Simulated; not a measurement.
C4H5BrO3: results and run times by method

C4H5BrO3 (SMILES O=COC(=O)CCBr) has 13 atoms, and is taken here as neutral and with spin multiplicity 1. A run at the CCSD(T)/def2-SVP level (155 basis functions) finished in 71 s, on 4 threads of an Arm Neoverse V1.

Neighbour distances: C–Br 1.95 Å, C–O 1.19 to 1.39 Å, C–C 1.50 to 1.51 Å, C–H 1.10 to 1.11 Å. Single points, computed with an electronic-structure code. Each run used 4 threads of an Arm Neoverse V1.

Method   Basis                       Energy (hartree)  Correlation energy (hartree)  HOMO–LUMO gap (eV)  Dipole (D)  Wall time  Notes
PBE0     def2-SVPD (230 functions)   −2953.98913       –                             6.68                2.67        9.3 s      also forces
MP2      def2-TZVPP (335 functions)  −2953.16539       −1.60985                      –                   –           12 s       16 frozen orbitals
CCSD(T)  def2-SVP (155 functions)    −2952.17513       −1.38289                      –                   –           71 s       16 frozen orbitals

No ratio to PBE0/def2-SVPD is drawn for MP2/def2-TZVPP or CCSD(T)/def2-SVP, since the runs differ in settings.

Another geometry was used too. Neighbour distances: C–Br 1.95 Å, C–O 1.18 to 1.38 Å, C–C 1.52 Å, C–H 1.09 to 1.10 Å. Single point, run with an electronic-structure code. Settings: def2-SVP (155 functions); no search from other starts. r²SCAN-D4 took 2.7 s on 4 threads of an Arm Neoverse V1. Result: energy −2954.46639 hartree.

The CCSD(T)/def2-SVP run was launched with:
    dft run input.yaml --threads 4 --pin off --max-ram 7830MiB --events-out events.jsonl --progress --plain --runs-dir runs

Times are wall-clock times, each measured once on a host shared with other jobs, which makes it rough. The program was a development build of December 2026, and later builds may differ in speed. Unless noted, its times include a search for a lower state from other starts. The results hold for the settings shown, and need not be converged.
